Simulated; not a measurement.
Timings for C5H11NSi: BLYP, CCSD(T) and more

C5H11NSi (SMILES C=CCN([SiH3])C=C) has 18 atoms, and is taken here as neutral and with spin multiplicity 1. A run at the CCSD(T)/def2-TZVPP level (382 basis functions) finished in 18 s, on one NVIDIA H100 GPU and 2 threads of an AMD EPYC 7R13 (Zen 3). Every run below took under a minute.

Neighbour distances include: Si–N 1.73 Å, C–N 1.38 to 1.45 Å, C–C 1.32 to 1.50 Å, Si–H 1.48 to 1.49 Å. Single points, run with an electronic-structure code. Each one ran with one NVIDIA H100 GPU and 2 threads of an AMD EPYC 7R13 (Zen 3).

Method     Basis                       Energy (hartree)  Correlation energy (hartree)  HOMO–LUMO gap (eV)  Dipole (D)  Wall time  Notes
BLYP-D4    def2-TZVPP (382 functions)  −541.36954        –                             3.86                –           7.0 s
revPBE-D4  def2-TZVPP (382 functions)  −541.36896        –                             3.90                –           7.5 s
B97M-V     def2-TZVPP (382 functions)  −541.38476        –                             4.38                –           9.5 s
r²SCAN-D4  def2-TZVPP (382 functions)  −541.28252        –                             4.30                0.89        8.0 s      also forces
HSE06-D4   def2-TZVPP (382 functions)  −541.01816        –                             5.19                –           9.0 s
PBE0-D4    def2-TZVPP (382 functions)  −541.04080        –                             5.97                –           7.5 s
ωB97X-V    def2-TZVPP (382 functions)  −541.34190        –                             10.38               –           9.5 s
PBE-QIDH   def2-TZVPP (382 functions)  −540.90535        –                             –                   –           10 s       11 frozen orbitals
MP2        def2-QZVPP (742 functions)  −540.44940        −1.23261                      –                   –           14 s       11 frozen orbitals
RPA@PBE    def2-TZVPP (382 functions)  −541.06309        −1.94429                      –                   –           8.5 s      11 frozen orbitals
CCSD(T)    def2-TZVPP (382 functions)  −540.47230        −1.27626                      –                   –           18 s       11 frozen orbitals

No ratio to BLYP-D4/def2-TZVPP is drawn for the higher levels, because of different settings or a GPU on a shared host.

The CCSD(T)/def2-TZVPP run was launched with:
    dft run in.yaml --threads 2 --pin off --events-out ev --progress --plain --max-ram 32768MiB --backend cuda --devices 0, --max-vram 18GiB

Each time is the wall time of a single run on a shared host, where other jobs can slow it. Other jobs may have used the GPU too. The times of the program are those of a development build of December 2026. Unless noted, its times include a search for a lower state from other starts. The results hold for the settings shown, and need not be converged.
